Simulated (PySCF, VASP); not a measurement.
# GeNH3 at 4 levels of theory: results, times and hardware

The system is GeNH3 in a periodic box. A run at the G₀W₀@PBE0 level (5 atoms, 1×1×1 k mesh) finished in 43 s in PySCF, on 2 threads of an Arm Neoverse N1, building on an earlier run.

Cell: 5 atoms, edges of 11.000, 13.000 and 10.000 Å, angles of 90°. Single points, computed with PySCF 2.14.0. Settings: Gaussian basis pob-tzvp-rev2 (all-electron); a 1×1×1 k mesh; no spin polarisation; integrals read from an earlier run. Each run used 2 threads of an Arm Neoverse N1.
- RPA@PBE (10 frozen bands; time includes a second solve with a finite-size correction): 36 s; correlation energy −3.788 eV/atom
- G₀W₀@PBE0 (10 frozen bands): 43 s; gap 9.96 eV

No ratio is drawn from the two times, because of a start from an earlier run. The 9.96 eV of G₀W₀@PBE0 is a quasiparticle gap; its starting point has 5.22 eV.

Cell: 5 atoms, edges of 11.000, 13.000 and 10.000 Å, angles of 90°. Its atoms' positions may differ from those above. Single points with forces and stress, computed with VASP 6.6.1. Settings: plane waves to 520 eV with PAW (Ge_d, H, N); a 1×1×1 k mesh; no spin polarisation. Each run used 1 MPI rank on an Intel Xeon 6975P-C (Granite Rapids).
- PBE: gap 3.08 eV, largest force 0.414 eV/Å
- r²SCAN0-D3(BJ) (PRECFOCK = Fast; also fields on a grid): gap 5.19 eV, largest force 0.397 eV/Å

The gap is 2.11 eV wider with r²SCAN0-D3(BJ) than with PBE.

The G₀W₀@PBE0 run was launched with `OMP_NUM_THREADS=2 python -u run.py > log`.

Times are wall-clock times, each measured once on a shared host, where other jobs can slow it. Gaps lie between the cell's highest filled and lowest empty level on the k mesh. The results hold for the settings shown, and need not be converged.
